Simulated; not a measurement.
# C7H4FN: results and run times by method

C7H4FN (SMILES C#Cc1ccc(F)nc1) has 13 atoms, and is taken here as neutral and with spin multiplicity 1. A run at the CCSD(T)/def2-SVP level (146 basis functions) needed 12 s, on 4 threads of an AMD EPYC 9R45 (Zen 5).

Neighbour distances: C–F 1.33 Å, C–N 1.31 to 1.33 Å, C–C 1.21 to 1.43 Å, C–H 1.07 to 1.09 Å. Single points, computed with an electronic-structure code. Each one ran with 4 threads of an AMD EPYC 9R45 (Zen 5).
- MP2 (def2-TZVPP, 335 functions; 9 frozen orbitals): 4.2 s; energy −422.89563 hartree, correlation energy −1.50905 hartree
- CCSD(T) (def2-SVP, 146 functions; 9 frozen orbitals): 12 s; energy −422.21635 hartree, correlation energy −1.31250 hartree

No ratio is drawn from the two times, since the runs differ in settings.

Another geometry was used too. Neighbour distances: C–F 1.34 Å, C–N 1.31 to 1.32 Å, C–C 1.20 to 1.41 Å, C–H 1.05 to 1.08 Å. Single point, run with an electronic-structure code. Settings: def2-SVP (146 functions); no search from other starts. r²SCAN-D4 took 0.74 s on 4 threads of an AMD EPYC 9R45 (Zen 5). Result: energy −423.13179 hartree.

The CCSD(T)/def2-SVP run was launched with `dft run input.yaml --threads 4 --pin off --max-ram 7830MiB --events-out events.jsonl --progress --plain --runs-dir runs`.

Times are wall-clock times, each measured once on a shared host, where other jobs can slow it. The times of the program are those of a development build of December 2026. Unless noted, its times include a search for a lower state from other starts. Results belong to these settings; their convergence is not shown here.
